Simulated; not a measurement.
# RuN2 at 12 levels of theory: results, times and hardware

RuN2 has 3 atoms, and is taken here as neutral and with spin multiplicity 1. A run at the CCSDT(Q)/def2-SVP level (59 basis functions) finished in 95 s, on 1 thread of an Arm Neoverse V2. Every run below took under five minutes.

Neighbour distances: Ru–N 1.80 Å, N–N 1.12 Å. Single points, run with an electronic-structure code. Settings: def2-SVP (59 functions); core potential. Each one ran with 1 thread of an Arm Neoverse V2.

| Method | Energy (hartree) | Correlation energy (hartree) | Dipole (D) | Wall time | Notes |
| --- | --- | --- | --- | --- | --- |
| LDA | −203.19766 | – | – | 9.5 s | unrestricted |
| PBE | −204.15504 | – | – | 27 s | unrestricted |
| r²SCAN | −204.21762 | – | 3.55 | 52 s | unrestricted; also forces |
| HF | −202.84763 | – | – | 9.0 s | unrestricted |
| B3LYP | −204.26914 | – | – | 19 s | unrestricted |
| BHLYP | −204.04185 | – | – | 11 s | unrestricted |
| PBE0 | −204.09891 | – | 3.34 | 8.5 s | unrestricted; also forces |
| B2PLYP | −203.93203 | – | – | 14 s | 6 frozen orbitals; unrestricted |
| MP2 | −203.49125 | −0.68595 | – | 3.6 s | 2 frozen orbitals |
| RPA@PBE | −203.56810 | −0.76993 | – | 19 s | 6 frozen orbitals; unrestricted |
| CCSD(T) | −203.35856 | −0.56104 | – | 15 s | 6 frozen orbitals; also forces |
| CCSDT(Q) | −203.37485 | −0.57732 | – | 95 s | 6 frozen orbitals |

No ratio to PBE is drawn for the higher levels, because of different settings or searches for a lower state. Some correlated runs don't start from the lowest Hartree–Fock determinant. ⟨S²⟩ of the unrestricted determinant reaches 1.05, against 0.00 for a pure spin state. CCSDT(Q) lies 16.29 millihartree below CCSD(T).

The CCSDT(Q) run was launched with `dft run in.yaml --threads 1 --pin off --events-out ev --progress --plain --max-ram 2393MiB`.

Each time is the wall time of a single run on a host shared with other jobs, which makes it rough. The program was a development build of December 2026, and later builds may differ in speed. Unless noted, its times include a search for a lower state from other starts. Results belong to these settings; their convergence is not shown here.
